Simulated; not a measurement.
# The cost of calculations on GaAlBSiH4

GaAlBSiH4 has 8 atoms, and is taken here with a charge of +1 and with spin multiplicity 3, which need not be its ground state. A run at the CCSD(T)/def2-SVP level (102 basis functions) finished in 11 s, on 2 threads of an Intel Xeon 6975P-C (Granite Rapids). Every run below took under a minute.

Neighbour distances include: Ga–Si 2.46 Å, B–Si 2.00 Å, Al–B 2.24 Å, Si–H 1.49 Å. Single points, run with an electronic-structure code. Settings: unrestricted. Each run used 2 threads of an Intel Xeon 6975P-C (Granite Rapids).

| Method | Basis | Energy (hartree) | Correlation energy (hartree) | Wall time | Notes |
| --- | --- | --- | --- | --- | --- |
| MP2 | def2-TZVPP (219 functions) | −2481.31382 | −0.46418 | 14 s | 20 frozen orbitals |
| CCSD(T) | def2-SVP (102 functions) | −2480.85818 | −0.47178 | 11 s | 20 frozen orbitals |

No cost ratio is given, since the runs differ in settings.

The CCSD(T)/def2-SVP run was launched with `dft run input.yaml --threads 2 --pin off --max-ram 4350MiB --events-out events.jsonl --progress --plain --runs-dir runs`.

Times are wall-clock times, each measured once on a shared host, where other jobs can slow it. The times of the program are those of a development build of December 2026. Unless noted, its times include a search for a lower state from other starts. Results belong to these settings; their convergence is not shown here.
